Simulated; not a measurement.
# CH2ClSiSn at 2 levels of theory: results, times and hardware

CH2ClSiSn has 6 atoms, and is taken here with a charge of −1 and with spin multiplicity 1. A run at the r²SCAN-D4/def2-SVPD level (119 basis functions) finished in 2.3 s, on 2 threads of an Arm Neoverse V2. Every run below took under ten seconds.

Neighbour distances: Sn–Cl 2.56 Å, Sn–Si 2.56 Å, Si–C 1.70 Å, C–H 1.07 Å. No bond of normal length joins CHClSiSn and H, which come within 2.17 Å. Single points, computed with an electronic-structure code. Each one ran with 2 threads of an Arm Neoverse V2.
- r²SCAN-D4 (def2-SVPD, 119 functions; no search from other starts; core potential): 2.3 s; energy −1003.04428 hartree
- HF (STO-3G, 52 functions): 0.46 s; energy −6741.76231 hartree

No cost ratio is given, since the runs differ in settings.

The r²SCAN-D4/def2-SVPD run was launched with `dft run input.yaml --threads 2 --pin off --max-ram 4350MiB --events-out events.jsonl --progress --plain --runs-dir runs`.

Each time is the wall time of a single run on a host shared with other jobs, which makes it rough. The times of the program are those of a development build of December 2026. Unless noted, its times include a search for a lower state from other starts. Results belong to these settings; their convergence is not shown here.
